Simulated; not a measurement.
# Timings for C2HFO: PBE, RPA@PBE and more

C2HFO (SMILES O=C=CF) has 5 atoms, and is taken here as neutral and with spin multiplicity 1. A run at the RPA@PBE/def2-TZVPP level (138 basis functions) finished in 1.6 s, on 2 threads of an Arm Neoverse V2.

Neighbour distances at the start: C–F 1.35 Å, C–O 1.16 Å, C–C 1.32 Å, C–H 1.08 Å. Geometry optimisations, run with an electronic-structure code.

| Method | Basis | Energy (hartree) | Correlation energy (hartree) | Dipole (D) | Wall time | Hardware | Notes |
| --- | --- | --- | --- | --- | --- | --- | --- |
| PBE-D4 | def2-TZVPP (138 functions) | −251.65892 | – | 1.27 | 24 s | 2 threads, Intel Xeon at 2.5 GHz (Skylake/Cascade Lake) |  |
| r²SCAN-D4 | def2-TZVPP (138 functions) | −251.79497 | – | 1.31 | 35 s | 2 threads, Intel Xeon at 2.5 GHz (Skylake/Cascade Lake) |  |
| B3LYP-D4 | def2-TZVPP (138 functions) | −251.92315 | – | 1.36 | 42 s | 2 threads, Intel Xeon at 2.5 GHz (Skylake/Cascade Lake) |  |
| B2PLYP | def2-TZVPP (138 functions) | −251.75256 | – | – | 97 s | 2 threads, Intel Xeon at 2.5 GHz (Skylake/Cascade Lake) | 4 frozen orbitals |
| MP2 | def2-TZVPP (138 functions) | −251.42872 | −0.77621 | – | 77 s | 2 threads, Intel Xeon at 2.5 GHz (Skylake/Cascade Lake) | 4 frozen orbitals |
| CCSD(T) | cc-pV(T+d)Z | −251.45901 | −0.81950 | – | 18 min | 8 threads, Intel Xeon at 2.5 GHz (Skylake/Cascade Lake) | 4 frozen orbitals |

No ratio to PBE-D4/def2-TZVPP is drawn for the higher levels, because of different hardware or settings or possibly different numbers of steps.

Neighbour distances: C–F 1.35 Å, C–O 1.16 Å, C–C 1.32 Å, C–H 1.08 Å. Single points, run with an electronic-structure code. Settings: def2-TZVPP (138 functions). Each run used 2 threads of an Arm Neoverse V2.

| Method | Energy (hartree) | Correlation energy (hartree) | HOMO–LUMO gap (eV) | Wall time | Notes |
| --- | --- | --- | --- | --- | --- |
| BLYP-D4 | −251.89102 | – | 2.40 | 0.75 s |  |
| RPA@PBE | −251.78829 | −1.18143 | – | 1.6 s | 4 frozen orbitals |

No ratio is drawn from the two times, because of a very short run.

The RPA@PBE/def2-TZVPP run was launched with `dft run in.yaml --threads 2 --pin off --events-out ev --progress --plain --max-ram 4352MiB`.

Each time is the wall time of a single run on a shared host, where other jobs can slow it. The times of the program are those of a development build of December 2026. Unless noted, its times include a search for a lower state from other starts. The results hold for the settings shown, and need not be converged.
